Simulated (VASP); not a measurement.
# How long does r²SCAN take for Ca3FeRhO6?

The system is a periodic cell of composition Ca3FeRhO6. A run at the r²SCAN level (22 atoms, 4×4×4 k mesh) needed 33 min in VASP, with 1 MPI rank on an Intel Xeon (Emerald Rapids).

Cell: 22 atoms, space group R-3c, edges of 6.406 Å, angles of 91.6°, 11.94 Å³ per atom. Single points with forces and stress, computed with VASP 6.6.1.
- PBE+U (plane waves to 600 eV with PAW (Ca_sv, Fe, O, Rh_pv); 2×2×2 mesh; U = 4 eV on Fe; spin-polarised; also populations): 12 min with 1 MPI rank on an Intel Xeon Platinum 8375C (Ice Lake); gap 1.05 eV, pressure 2.6 GPa, largest force 0.201 eV/Å, net moment 10.00 μB
- r²SCAN (plane waves to 660 eV with PAW (Ca_sv, Fe, O, Rh_pv); 4×4×4 mesh; no spin polarisation; also fields on a grid): 33 min with 1 MPI rank on an Intel Xeon (Emerald Rapids); no gap, pressure −4.8 GPa, largest force 0.786 eV/Å

No cost ratio is given, since the runs differ in hardware and settings. The time of r²SCAN includes a first step with PBE, which took 14 min.

Each step of the r²SCAN run was launched with `mpirun -np 1 vasp_std > vasp.out`.

Times are wall-clock times, each measured once on a shared host, where other jobs can slow it. Gaps are read on the k mesh, which can miss the band edges. Results belong to these settings; their convergence is not shown here.
